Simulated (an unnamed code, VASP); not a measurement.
# Si8C8 at 3 levels of theory: results, times and hardware

The system is a slab of composition Si8C8. A run at the HSE06 level (16 atoms, 4×3×1 k mesh) took 14 min in VASP, on one NVIDIA H100 GPU and 4 MPI ranks on an AMD EPYC 7R13 (Zen 3).

Cell: 16 atoms, edges of 3.081, 4.357 and 23.783 Å, angles of 90°. Single points with forces and stress, run with VASP 6.6.1. Settings: plane waves to 520 eV with PAW (C, Si); no spin polarisation.

| Method | k mesh | Gap (eV) | Largest force (eV/Å) | Wall time | Hardware | Notes |
| --- | --- | --- | --- | --- | --- | --- |
| PBEsol | 6×4×1 | 0.32 | 0.034 | 4.0 min | 1 MPI rank, Intel Xeon 6975P-C (Granite Rapids) |  |
| HSE06 | 4×3×1 | 1.20 | 0.298 | 14 min | 1 × NVIDIA H100 + 4 MPI ranks, AMD EPYC 7R13 (Zen 3) | PRECFOCK = Fast |

No ratio is drawn from the two times, since the runs differ in hardware and settings. The time of HSE06 includes a first step with PBE, which took 78 s. A busy host probably lengthened the runs of PBEsol and HSE06.

Another structure of this composition, at the start: 16 atoms, edges of 5.045, 5.329 and 18.615 Å, angles of 90°. Relaxation of the atoms, computed with the unnamed code. Further output: fields on a grid. Settings: plane waves to 500 eV with PAW (an earlier set); a 6×6×1 k mesh; no spin polarisation. r²SCAN result: gap 1.87 eV.

Each step of the HSE06 run was launched with `mpirun -np 4 vasp_std > vasp.out`.

Each time is the wall time of a single run on a host shared with other jobs, which makes it rough. Other jobs may have used the GPU too. Gaps lie between the cell's highest filled and lowest empty level on the k mesh. Results belong to these settings; their convergence is not shown here.
